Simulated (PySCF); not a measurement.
# PmI2: results and run times by method

PmI2 has 3 atoms, and is taken here with a charge of +1 and with spin multiplicity 1. A run at the ωB97X level (85 basis functions) finished in 9.2 s in PySCF, on 2 threads of an Intel Xeon Platinum 8259CL (Cascade Lake), building on an earlier run.

Neighbour distances: Pm–I 2.79 Å. Single points with forces, computed with PySCF 2.14.0. Settings: Pm lcecp-1-SVP with ECP50, I def2-SVP with ECP28 (85 functions); density fitting; 4 f electrons in the core, outside the multiplicity; started from an earlier run. Each one ran with 2 threads of an Intel Xeon Platinum 8259CL (Cascade Lake).

| Method | Energy (hartree) | HOMO–LUMO gap (eV) | Wall time |
| --- | --- | --- | --- |
| TPSS | −629.18734 | 2.82 | 9.9 s |
| ωB97X | −629.48254 | 8.19 | 9.2 s |

No cost ratio is given, because of a start from an earlier run.

The ωB97X run was launched with `OMP_NUM_THREADS=2 python run.py`.

Times are wall-clock times, each measured once on a shared host, where other jobs can slow it. The results hold for the settings shown, and need not be converged.
